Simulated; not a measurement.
# In2S at 2 levels of theory: results, times and hardware

The system is a crystal of composition In2S. A run at the r²SCAN level (3 atoms, 12×12×6 k mesh) finished in 20 s, on 1 thread of an Intel Xeon Platinum 8259CL (Cascade Lake). Every run below took under a minute.

Cell: 3 atoms, space group P-3m1, edges of 4.044, 4.044 and 5.677 Å, angles of 90°, 90° and 120°, 26.80 Å³ per atom. Single points with forces and stress, computed with an electronic-structure code. Settings: a 12×12×6 k mesh; no spin polarisation. Each one ran with 1 thread of an Intel Xeon Platinum 8259CL (Cascade Lake).

| Method | Basis | Gap (eV) | Pressure (GPa) | Largest force (eV/Å) | Wall time | Notes |
| --- | --- | --- | --- | --- | --- | --- |
| PBE | PAW, 420 eV | none | 0.0 | 0.001 | 50 s | also bands on a path, DOS, Bader charges and populations |
| r²SCAN | PAW, 500 eV | none | −1.3 | 0.021 | 20 s |  |

No ratio is drawn from the two times, since the runs differ in settings.

The r²SCAN run was launched with `dft run input.yaml --threads 1 --pin off --max-ram 2560MiB --backend cpu --events-out ev --progress --plain --runs-dir out`.

Times are wall-clock times, each measured once on a shared host, where other jobs can slow it. The program was a development build of December 2026, and later builds may differ in speed. The results hold for the settings shown, and need not be converged.
